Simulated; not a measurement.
# The cost of calculations on CH6GeOSn

CH6GeOSn has 10 atoms, and is taken here as neutral and with spin multiplicity 1. A run at the r²SCAN-D4/def2-SVP level (116 basis functions) finished in 2.6 s, on 2 threads of an Arm Neoverse V1. Every run below took under ten seconds.

Neighbour distances include: Sn–C 2.27 Å, Ge–O 1.73 Å, Sn–H 2.07 Å, O–H 0.96 Å. No bond of normal length joins CH5Sn and GeHO, which come within 2.14 Å. Single points, run with an electronic-structure code. Hardware for each run: 2 threads of an Arm Neoverse V1.

| Method | Basis | Energy (hartree) | Wall time | Notes |
| --- | --- | --- | --- | --- |
| r²SCAN-D4 | def2-SVP (116 functions) | −2407.87739 | 2.6 s | no search from other starts; core potential |
| HF | STO-3G (61 functions) | −8129.65461 | 0.68 s |  |

No cost ratio is given, since the runs differ in settings.

The r²SCAN-D4/def2-SVP run was launched with `dft run input.yaml --threads 2 --pin off --max-ram 4350MiB --events-out events.jsonl --progress --plain --runs-dir runs`.

Times are wall-clock times, each measured once on a shared host, where other jobs can slow it. The times of the program are those of a development build of December 2026. Unless noted, its times include a search for a lower state from other starts. Results belong to these settings; their convergence is not shown here.
